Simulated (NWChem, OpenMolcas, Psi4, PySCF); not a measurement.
# The cost of calculations on C3H2O

C3H2O (SMILES C#CC=O) has 6 atoms, and is taken here as neutral and with spin multiplicity 3, which need not be its ground state. A run at the CCSD(T)/6-311+G** level (100 basis functions) finished in PySCF, on 1 thread of an Arm Neoverse V1.

Neighbour distances: C–O 1.20 Å, C–C 1.20 to 1.44 Å, C–H 1.07 to 1.11 Å. Single points, run with Psi4 1.11. Settings: 6-311+G** (100 functions); unrestricted.

| Method | Energy (hartree) | Correlation energy (hartree) | Dipole (D) | Wall time | Hardware | Notes |
| --- | --- | --- | --- | --- | --- | --- |
| PBE | −190.35985 | – | 1.18 | 44 s | 1 thread, Intel Xeon Platinum 8259CL (Cascade Lake) |  |
| revPBE | −190.53669 | – | 1.15 | 46 s | 1 thread, Intel Xeon Platinum 8259CL (Cascade Lake) |  |
| TPSS | −190.61624 | – | 1.14 | 1.8 min | 1 thread, Intel Xeon Platinum 8259CL (Cascade Lake) |  |
| HF | −189.50684 | – | 1.05 | 7.8 s | 1 thread, Intel Xeon Platinum 8488C (Sapphire Rapids) | also forces |
| B3LYP | −190.58894 | – | 1.17 | 22 s | 1 thread, AMD EPYC 9R45 (Zen 5) | also forces |
| HSE06 | −190.37943 | – | 1.14 | 32 s | 1 thread, AMD EPYC 9R45 (Zen 5) |  |
| ωB97X-V | −190.51533 | – | 1.15 | 3.3 min | 1 thread, Intel Xeon Platinum 8259CL (Cascade Lake) |  |
| DSD-PBEP86 | −190.19978 | – | – | 42 s | 1 thread, Intel Xeon Platinum 8259CL (Cascade Lake) | 4 frozen orbitals; density fitting for correlation |
| MP2 | −190.03122 | −0.52437 | – | 8.4 s | 1 thread, Intel Xeon Platinum 8488C (Sapphire Rapids) | 4 frozen orbitals |
| MP3 | −190.05544 | −0.54860 | – | 30 s | 1 thread, Intel Xeon Platinum 8259CL (Cascade Lake) | 4 frozen orbitals |
| CCSD | −190.07215 | −0.56531 | – | 2.7 min | 1 thread, Intel Xeon Platinum 8259CL (Cascade Lake) | 4 frozen orbitals |

With matching settings and hardware, TPSS took about 2.3 times as long as revPBE, and ωB97X-V about 4.3 times. No ratio to revPBE is drawn for the other higher levels, since the runs differ in hardware or settings. MP2 gives 93 % of the correlation energy of CCSD. The T1 diagnostic reaches 0.046, so coupled cluster is less dependable here than usual.

The geometry is the same as above. Single points, run with PySCF 2.14.0. Settings: 6-311+G** (100 functions); unrestricted. Hardware for each run: 1 thread of an Arm Neoverse V1.

| Method | Energy (hartree) | Correlation energy (hartree) | Dipole (D) | Notes |
| --- | --- | --- | --- | --- |
| PBE | −190.35985 | – | 1.18 |  |
| r²SCAN | −190.48106 | – | 1.16 |  |
| PBE0 | −190.36121 | – | 1.14 |  |
| B2PLYP | −190.34996 | – | – | 4 frozen orbitals |
| CCSD(T) | −190.02895 | −0.59189 | – | 4 frozen orbitals |

The geometry is the same as above. Single points, run with NWChem 7.3.0. Settings: 6-311+G** (100 functions); unrestricted.

| Method | Energy (hartree) | Correlation energy (hartree) | Dipole (D) | Hardware | Notes |
| --- | --- | --- | --- | --- | --- |
| PBE | −190.35981 | – | 1.19 | 1 thread, AMD EPYC 9R45 (Zen 5) |  |
| r²SCAN | −190.48103 | – | 1.17 | 1 thread, AMD EPYC 9R45 (Zen 5) |  |
| HF | −189.50680 | – | – | 1 thread, Intel Xeon Platinum 8581C (Emerald Rapids) |  |
| PBE0 | −190.36118 | – | 1.14 | 1 thread, AMD EPYC 9R45 (Zen 5) |  |
| B2PLYP | −190.40343 | – | – | 1 thread, Intel Xeon Platinum 8488C (Sapphire Rapids) | 4 frozen orbitals |
| MP2 | −190.03113 | −0.52433 | – | 1 thread, Intel Xeon Platinum 8581C (Emerald Rapids) | 4 frozen orbitals |

The geometry is the same as above. Single points, run with OpenMolcas 26.06. Settings: 6-311+G** (100 functions); unrestricted. Each run used 1 thread of an Arm Neoverse V1.

| Method | Energy (hartree) | Dipole (D) |
| --- | --- | --- |
| PBE | −190.35985 | 1.18 |
| r²SCAN | −190.48104 | 1.17 |
| HF | −189.50684 | 1.05 |
| PBE0 | −190.36121 | 1.14 |

The CCSD(T) run was launched with `OMP_NUM_THREADS=1 python run.py`.

Each time is the wall time of a single run on a host shared with other jobs, which makes it rough. Results belong to these settings; their convergence is not shown here.
